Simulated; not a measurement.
# The cost of calculations on GaBSiHO

GaBSiHO (SMILES B=[Si+][O][Ga]) has 5 atoms, and is taken here with a charge of +1 and with spin multiplicity 1. A run at the r²SCAN-D4/def2-SVP level (83 basis functions) needed 5.1 s, on 1 thread of an AMD EPYC (Zen 3). Every run below took under ten seconds.

Neighbour distances: Ga–O 2.11 Å, Si–O 1.55 Å, B–Si 1.84 Å, B–H 1.16 Å. Single points, computed with an electronic-structure code. Each one ran with 1 thread of an AMD EPYC (Zen 3).

| Method | Basis | Energy (hartree) | HOMO–LUMO gap (eV) | Wall time | Notes |
| --- | --- | --- | --- | --- | --- |
| r²SCAN-D4 | def2-SVP (83 functions) | −2314.15851 | 0.24 | 5.1 s | no search from other starts |
| HF | STO-3G (38 functions) | −2284.88855 | – | 4.8 s |  |

No cost ratio is given, since the runs differ in settings.

The r²SCAN-D4/def2-SVP run was launched with `dft run input.yaml --threads 1 --pin off --max-ram 2610MiB --events-out events.jsonl --progress --plain --runs-dir runs`.

Times are wall-clock times, each measured once on a host shared with other jobs, which makes it rough. The times of the program are those of a development build of December 2026. Unless noted, its times include a search for a lower state from other starts. Results belong to these settings; their convergence is not shown here.
